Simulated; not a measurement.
# C2H6Cl2Se2Sn at 2 levels of theory: results, times and hardware

C2H6Cl2Se2Sn has 13 atoms, and is taken here with a charge of −1 and with spin multiplicity 2. A run at the PBE0/def2-SVP level (184 basis functions) needed 26 s, on 4 threads of an AMD EPYC 7R13 (Zen 3).

Neighbour distances: Sn–Se 2.50 Å, Sn–Cl 2.32 Å, C–Se 1.96 Å, C–H 1.09 Å. Single points with forces, run with an electronic-structure code. Settings: restricted open-shell; core potential. Each run used 4 threads of an AMD EPYC 7R13 (Zen 3).

| Method | Basis | Energy (hartree) | Wall time |
| --- | --- | --- | --- |
| wPBEh | def2-mTZVPP (230 functions) | −6016.91774 | 14 s |
| PBE0 | def2-SVP (184 functions) | −6015.88650 | 26 s |

No cost ratio is given, since the runs differ in settings.

The PBE0/def2-SVP run was launched with `dft run in.yaml --threads 4 --pin off --events-out ev --progress --plain --max-ram 66560MiB --backend cpu`.

Times are wall-clock times, each measured once on a host shared with other jobs, which makes it rough. The times of the program are those of a development build of December 2026. Unless noted, its times include a search for a lower state from other starts. The results hold for the settings shown, and need not be converged.
